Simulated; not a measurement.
# What PBEsol and HSE06 cost for Sr7Hf8GaO24

The system is a supercell of composition Sr7Hf8GaO24 with a charge of +1 per cell. A run at the HSE06 level (40 atoms, 1×1×1 shifted k mesh) needed 2.3 min, on 7 threads of an Arm Neoverse V2.

Cell: 40 atoms, edges of 8.211 Å, angles of 90°, 13.84 Å³ per atom. Single point with forces, populations and analysis of states, computed with an electronic-structure code. Settings: plane waves to 420 eV with PAW; a 1×1×1 shifted k mesh; no spin polarisation; symmetry off. HSE06 took 2.3 min on 7 threads of an Arm Neoverse V2. Result: gap 5.56 eV, largest force 0.215 eV/Å.

Starting cell: 40 atoms, edges of 8.211 Å, angles of 90°, 13.84 Å³ per atom. Its atoms' positions may differ from those above. Relaxation of the atoms, run with an electronic-structure code. Further output: populations. Settings: plane waves to 420 eV with PAW; a 1×1×1 shifted k mesh; no spin polarisation; symmetry off. PBEsol took 1.8 min on 7 threads of an Arm Neoverse V2. Result: gap 3.89 eV.

The HSE06 run was launched with `dft run in.yaml --threads 7 --pin off --max-ram 13300MiB --runs-dir r --events-out ev --progress --plain`.

Each time is the wall time of a single run on a shared host, where other jobs can slow it. The times of the program are those of a development build of December 2026. Gaps lie between the cell's highest filled and lowest empty level on the k mesh. The 1×1×1 mesh is coarse, and a denser one would cost more. The results hold for the settings shown, and need not be converged.
